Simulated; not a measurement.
C3H2KNa at 2 levels of theory: results, times and hardware

C3H2KNa has 7 atoms, and is taken here as neutral and with spin multiplicity 3, which need not be its ground state. A run at the PBE0/def2-TZVPD level (200 basis functions) took 24 s, on 1 thread of an Intel Xeon 6975P-C (Granite Rapids).

Neighbour distances: K–C 2.65 to 2.90 Å, Na–C 2.25 to 2.65 Å, C–C 1.28 to 1.41 Å, C–H 1.10 Å. Single point, computed with an electronic-structure code. Settings: def2-TZVPD (200 functions); unrestricted. PBE0 took 24 s on 1 thread of an Intel Xeon 6975P-C (Granite Rapids). Result: energy −877.23446 hartree.

Another geometry was used too. Neighbour distances: K–C 2.72 to 2.96 Å, Na–C 2.17 to 2.59 Å, C–C 1.24 to 1.42 Å, C–H 1.09 Å. Single point, run with an electronic-structure code. Settings: def2-SVP (91 functions); unrestricted; no search from other starts. r²SCAN-D4 took 4.5 s on 1 thread of an Intel Xeon 6975P-C (Granite Rapids). Result: energy −877.24596 hartree.

The PBE0/def2-TZVPD run was launched with:
    dft run input.yaml --threads 1 --pin off --max-ram 2610MiB --events-out events.jsonl --progress --plain --runs-dir runs

Each time is the wall time of a single run on a host shared with other jobs, which makes it rough. The times of the program are those of a development build of December 2026. Unless noted, its times include a search for a lower state from other starts. The results hold for the settings shown, and need not be converged.
